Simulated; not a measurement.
# Mo32HS64 at 3 levels of theory: results, times and hardware

The system is a supercell of composition Mo32HS64. A run at the HSE06 level (97 atoms, 1×1×1 shifted k mesh) finished in 2.5 min, on one NVIDIA H100 GPU and 4 threads of an AMD EPYC 7R13 (Zen 3), building on an earlier run. Every run below took under five minutes.

Cell: 97 atoms, edges of 12.489, 12.489 and 12.083 Å, angles of 90°, 90° and 120°, 16.83 Å³ per atom. Single points with forces, computed with an electronic-structure code. Settings: spin-polarised; total moment held. Each run used one NVIDIA H100 GPU and 4 threads of an AMD EPYC 7R13 (Zen 3).
- PBE (plane waves to 420 eV with PAW (an earlier set); 2×2×2 shifted mesh; started from an earlier run; also populations, field gradients and analysis of states): 47 s; gap 0.28 eV, largest force 0.045 eV/Å, net moment 1.00 μB
- r²SCAN (plane waves to 500 eV with PAW (an earlier set); 1×1×1 shifted mesh): 11 s; gap 0.54 eV, largest force 0.338 eV/Å, net moment 1.00 μB
- HSE06 (plane waves to 420 eV with PAW (an earlier set); 1×1×1 shifted mesh; started from an earlier run; also populations, field gradients and analysis of states): 2.5 min; largest force 0.592 eV/Å

No ratio to PBE is drawn for r²SCAN or HSE06, since the runs differ in settings. At one k point in this cell, the results of HSE06 may be off.

Each time is the wall time of a single run on a host shared with other jobs, which makes it rough. Other jobs may have used the GPU too. The program was a development build of December 2026, and later builds may differ in speed. With spin, its times can include a search for a lower state. Gaps lie between the cell's highest filled and lowest empty level on the k mesh. The results hold for the settings shown, and need not be converged.
